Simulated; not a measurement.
# Timings for GaBSi2H3F: HF and r²SCAN

GaBSi2H3F has 8 atoms, and is taken here as neutral and with spin multiplicity 1. A run at the r²SCAN-D4/def2-SVP level (111 basis functions) needed 1.3 s, on 2 threads of an Intel Xeon 6975P-C (Granite Rapids). Every run below took under ten seconds.

Neighbour distances include: Ga–Si 2.84 Å, Ga–F 1.87 Å, Ga–B 2.16 Å, Si–Si 2.20 Å. Single points, computed with an electronic-structure code. Hardware for each run: 2 threads of an Intel Xeon 6975P-C (Granite Rapids).

| Method | Basis | Energy (hartree) | HOMO–LUMO gap (eV) | Wall time | Notes |
| --- | --- | --- | --- | --- | --- |
| r²SCAN-D4 | def2-SVP (111 functions) | −2629.60038 | 0.51 | 1.3 s | no search from other starts |
| HF | STO-3G (49 functions) | −2596.01827 | – | 0.60 s |  |

No cost ratio is given, since the runs differ in settings.

The r²SCAN-D4/def2-SVP run was launched with `dft run input.yaml --threads 2 --pin off --max-ram 4350MiB --events-out events.jsonl --progress --plain --runs-dir runs`.

Each time is the wall time of a single run on a shared host, where other jobs can slow it. The times of the program are those of a development build of December 2026. Unless noted, its times include a search for a lower state from other starts. Results belong to these settings; their convergence is not shown here.
